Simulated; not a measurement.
The cost of calculations on CH3CuS

CH3CuS (SMILES C[S][Cu]) has 6 atoms, and is taken here as neutral and with spin multiplicity 3, which need not be its ground state. A run at the CCSD(T)/cc-pVDZ level (90 basis functions) needed 6.9 min, on 1 thread of an Arm Neoverse V2.

Neighbour distances: Cu–S 2.12 Å, C–S 1.82 Å, C–H 1.09 Å. Single points, run with an electronic-structure code. Settings: unrestricted. Each one ran with 1 thread of an Arm Neoverse V2.

Method   Basis                   Energy (hartree)  Correlation energy (hartree)  Wall time  Notes
PBE      cc-pVDZ (90 functions)  −2078.14679       –                             26 s
revPBE   cc-pVDZ (90 functions)  −2078.43726       –                             26 s
r²SCAN   cc-pVDZ (90 functions)  −2078.55435       –                             65 s
HF       cc-pVDZ (90 functions)  −2076.11348       –                             28 s
B3LYP    6-31G* (76 functions)   −2078.30303       –                             38 s
MP2      cc-pVDZ (90 functions)  −2076.94719       −0.83370                      33 s       11 frozen orbitals
CCSD(T)  cc-pVDZ (90 functions)  −2076.95434       −0.84086                      6.9 min    11 frozen orbitals

No ratio to PBE/cc-pVDZ is drawn for the higher levels, because of different settings or searches for a lower state. MP2/cc-pVDZ gives 99 % of the correlation energy of CCSD(T)/cc-pVDZ. The T1 diagnostic reaches 0.053, so coupled cluster is less dependable here than usual.

The CCSD(T)/cc-pVDZ run was launched with:
    dft run run.yaml --threads 1 --pin off --max-ram 2610MiB --events-out events.jsonl --progress --plain --runs-dir runs

Each time is the wall time of a single run on a shared host, where other jobs can slow it. The times of the program are those of a development build of December 2026. Unless noted, its times include a search for a lower state from other starts. The results hold for the settings shown, and need not be converged.
